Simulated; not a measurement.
# How long does r²SCAN take for BN2H4F?

BN2H4F has 8 atoms, and is taken here as neutral and with spin multiplicity 1. A run at the r²SCAN-D4/def2-SVP level (76 basis functions) needed 1.8 s, on 1 thread of an Arm Neoverse V2. Every run below took under ten seconds.

Neighbour distances: B–F 1.32 Å, B–N 1.27 Å, N–H 0.99 to 1.01 Å. No bond of normal length joins BNHF and NH3, which come within 1.97 Å. Single points, run with an electronic-structure code. Hardware for each run: 1 thread of an Arm Neoverse V2.

| Method | Basis | Energy (hartree) | Wall time | Notes |
| --- | --- | --- | --- | --- |
| r²SCAN-D4 | def2-SVP (76 functions) | −236.35590 | 1.8 s | no search from other starts |
| HF | STO-3G (24 functions) | −232.22042 | 0.10 s |  |

No ratio is drawn from the two times, since the runs differ in settings.

The r²SCAN-D4/def2-SVP run was launched with `dft run input.yaml --threads 1 --pin off --max-ram 2610MiB --events-out events.jsonl --progress --plain --runs-dir runs`.

Each time is the wall time of a single run on a host shared with other jobs, which makes it rough. The program was a development build of December 2026, and later builds may differ in speed. Unless noted, its times include a search for a lower state from other starts. The results hold for the settings shown, and need not be converged.
